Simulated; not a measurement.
# The cost of calculations on C2H6FNZn

C2H6FNZn (SMILES C[N](C)[Zn][F]) has 11 atoms, and is taken here as neutral and with spin multiplicity 1. A run at the CCSD(T)/def2-TZVPP level (272 basis functions) finished in 7.7 min, on 4 threads of an Arm Neoverse V1.

Neighbour distances: Zn–F 1.75 Å, Zn–N 1.79 Å, C–N 1.44 Å, C–H 1.09 to 1.10 Å. Single points, run with an electronic-structure code. Each one ran with 4 threads of an Arm Neoverse V1.

| Method | Basis | Energy (hartree) | Correlation energy (hartree) | HOMO–LUMO gap (eV) | Dipole (D) | Wall time | Notes |
| --- | --- | --- | --- | --- | --- | --- | --- |
| LDA | def2-TZVPP (272 functions) | −2009.20551 | – | 2.95 | – | 2.0 s |  |
| revPBE-D4 | def2-TZVPP (272 functions) | −2013.75830 | – | 3.08 | – | 2.9 s |  |
| B97M-V | def2-TZVPP (272 functions) | −2013.52894 | – | 3.36 | – | 16 s |  |
| r²SCAN-D4 | def2-TZVPP (272 functions) | −2013.79776 | – | 3.54 | 2.48 | 7.5 s | also forces |
| CAM-B3LYP-D4 | def2-TZVPP (272 functions) | −2013.96044 | – | 7.48 | – | 6.5 s |  |
| HSE06-D4 | def2-TZVPP (272 functions) | −2013.41591 | – | 4.43 | – | 6.0 s |  |
| PBE0-D4 | def2-TZVPP (272 functions) | −2013.42971 | – | 5.20 | – | 6.0 s |  |
| PBE-QIDH | def2-TZVPP (272 functions) | −2013.14952 | – | – | – | 10 s | 13 frozen orbitals |
| MP2 | def2-QZVPP (508 functions) | −2012.50821 | −1.42482 | – | – | 46 s | 13 frozen orbitals |
| RPA@PBE | def2-TZVPP (272 functions) | −2012.88274 | −1.94074 | – | – | 9.5 s | 13 frozen orbitals |
| CCSD(T) | def2-TZVPP (272 functions) | −2012.37899 | −1.35050 | – | – | 7.7 min | 13 frozen orbitals |

At the same numerical settings on the same kind of machine, PBE-QIDH/def2-TZVPP took about 5.1 times as long as LDA/def2-TZVPP, RPA@PBE/def2-TZVPP about 4.9 times and CCSD(T)/def2-TZVPP about 240 times. No ratio to LDA/def2-TZVPP is drawn for r²SCAN-D4/def2-TZVPP or MP2/def2-QZVPP, since the runs differ in settings.

The CCSD(T)/def2-TZVPP run was launched with `dft run in.yaml --threads 4 --pin off --events-out ev --progress --plain --max-ram 11315MiB`.

Times are wall-clock times, each measured once on a host shared with other jobs, which makes it rough. The times of the program are those of a development build of December 2026. Unless noted, its times include a search for a lower state from other starts. The results hold for the settings shown, and need not be converged.
